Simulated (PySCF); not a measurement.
# Timings for C5H8N2OSi: OLYP, PBE0 and more

C5H8N2OSi (SMILES NC(=O)[SiH2]n1cccc1) has 17 atoms, and is taken here as neutral and with spin multiplicity 1. An NMR calculation at the PBE0/IGLO-II level (259 basis functions) finished in 39 s in PySCF, on 1 thread of an Arm Neoverse V1. Every run below took under a minute.

Neighbour distances include: Si–N 1.75 Å, Si–C 1.92 Å, C–O 1.22 Å, C–N 1.35 to 1.37 Å. NMR calculations, computed with PySCF 2.14.0 (with in-house routines). Settings: density fitting. Hardware for each run: 1 thread of an Arm Neoverse V1.

| Method | Basis | Mean C shielding (ppm) | Mean H shielding (ppm) | HOMO–LUMO gap (eV) | Wall time | Notes |
| --- | --- | --- | --- | --- | --- | --- |
| OLYP | pcSseg-1 (200 functions) | 56.5 | 25.60 | 4.11 | 29 s | continuum solvent, chloroform; also field gradients and a triplet excitation |
| PBE0 | IGLO-II (259 functions) | 55.5 | 26.08 | 6.02 | 39 s |  |
| ωB97X | pcSseg-1 (200 functions) | 53.0 | 25.80 | 10.58 | 40 s |  |

No ratio to OLYP/pcSseg-1 is drawn for PBE0/IGLO-II or ωB97X/pcSseg-1, since the runs differ in settings.

Times are wall-clock times, each measured once on a host shared with other jobs, which makes it rough. The results hold for the settings shown, and need not be converged.
